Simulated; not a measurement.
# What r²SCAN and CCSD(T) cost for C3H8OSSi

C3H8OSSi (SMILES [SiH3]C1(S)COC1) has 14 atoms, and is taken here as neutral and with spin multiplicity 1. A run at the CCSD(T)/def2-SVP level (132 basis functions) needed 9.3 s, on 2 threads of an Intel Xeon 6975P-C (Granite Rapids).

Neighbour distances include: C–S 1.83 Å, Si–C 1.90 Å, C–O 1.43 Å, C–C 1.55 Å. Single points, run with an electronic-structure code. Hardware for each run: 2 threads of an Intel Xeon 6975P-C (Granite Rapids).

| Method | Basis | Energy (hartree) | Correlation energy (hartree) | Wall time | Notes |
| --- | --- | --- | --- | --- | --- |
| MP2 | def2-TZVPP (320 functions) | −880.66957 | −1.04305 | 8.7 s | 14 frozen orbitals |
| CCSD(T) | def2-SVP (132 functions) | −880.09171 | −0.92732 | 9.3 s | 14 frozen orbitals |

No ratio is drawn from the two times, since the runs differ in settings.

Another geometry was used too. Neighbour distances include: C–S 1.83 Å, Si–C 1.91 Å, C–O 1.43 Å, C–C 1.53 Å. Single point, run with an electronic-structure code. Settings: def2-SVP (132 functions); no search from other starts. r²SCAN-D4 took 1.8 s on 2 threads of an Intel Xeon 6975P-C (Granite Rapids). Result: energy −881.45748 hartree, HOMO–LUMO gap 5.47 eV.

The CCSD(T)/def2-SVP run was launched with `dft run input.yaml --threads 2 --pin off --max-ram 5220MiB --events-out events.jsonl --progress --plain --runs-dir runs`.

Each time is the wall time of a single run on a host shared with other jobs, which makes it rough. The times of the program are those of a development build of December 2026. Unless noted, its times include a search for a lower state from other starts. The results hold for the settings shown, and need not be converged.
